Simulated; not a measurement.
# How long does r²SCAN take for MgIn2N2?

The system is a crystal of composition MgIn2N2. A relaxation of cell and atoms at the r²SCAN+rVV10 level (5 atoms, 8×8×8 k mesh) needed 2.6 min, on 2 threads of an Arm Neoverse N1. Every run below took under five minutes.

Starting cell: 5 atoms, space group I4/mmm, edges of 6.733 Å, angles of 143.2°, 143.2° and 53.1°, 21.81 Å³ per atom. Relaxation of cell and atoms, computed with an electronic-structure code. Settings: plane waves to 500 eV with PAW; an 8×8×8 k mesh; no spin polarisation. r²SCAN+rVV10 took 2.6 min on 2 threads of an Arm Neoverse N1. Result: relaxed volume 22.89 Å³/atom, no gap.

Starting cell: 5 atoms, space group I4/mmm, edges of 6.352 Å, angles of 147.2°, 147.2° and 47.1°, 15.02 Å³ per atom. Relaxation of cell and atoms, run with an electronic-structure code. Settings: plane waves to 420 eV with PAW; an 8×8×8 k mesh; no spin polarisation. PBEsol took 73 s on 2 threads of an Arm Neoverse N1. Result: relaxed volume 21.81 Å³/atom, no gap.

The r²SCAN+rVV10 run was launched with `dft run input.yaml --threads 2 --pin off --max-ram 2211MiB --backend cpu --events-out ev --progress --plain --runs-dir out`.

Times are wall-clock times, each measured once on a shared host, where other jobs can slow it. The program was a development build of December 2026, and later builds may differ in speed. Results belong to these settings; their convergence is not shown here.
